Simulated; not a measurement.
# What HF and r²SCAN cost for CF2SSi

CF2SSi (SMILES FC(F)=[Si]=S) has 5 atoms, and is taken here as neutral and with spin multiplicity 1. A run at the r²SCAN-D4/def2-SVP level (78 basis functions) needed 1.9 s, on 1 thread of an Arm Neoverse V1.

Neighbour distances: Si–S 1.98 Å, Si–C 1.82 Å, C–F 1.36 Å. Single points, run with an electronic-structure code. Hardware for each run: 1 thread of an Arm Neoverse V1.
- r²SCAN-D4 (def2-SVP, 78 functions; no search from other starts): 1.9 s; energy −924.83605 hartree
- HF (STO-3G, 33 functions): 0.20 s; energy −912.11550 hartree

No cost ratio is given, since the runs differ in settings.

The r²SCAN-D4/def2-SVP run was launched with `dft run input.yaml --threads 1 --pin off --max-ram 2610MiB --events-out events.jsonl --progress --plain --runs-dir runs`.

Times are wall-clock times, each measured once on a shared host, where other jobs can slow it. The program was a development build of December 2026, and later builds may differ in speed. Unless noted, its times include a search for a lower state from other starts. The results hold for the settings shown, and need not be converged.
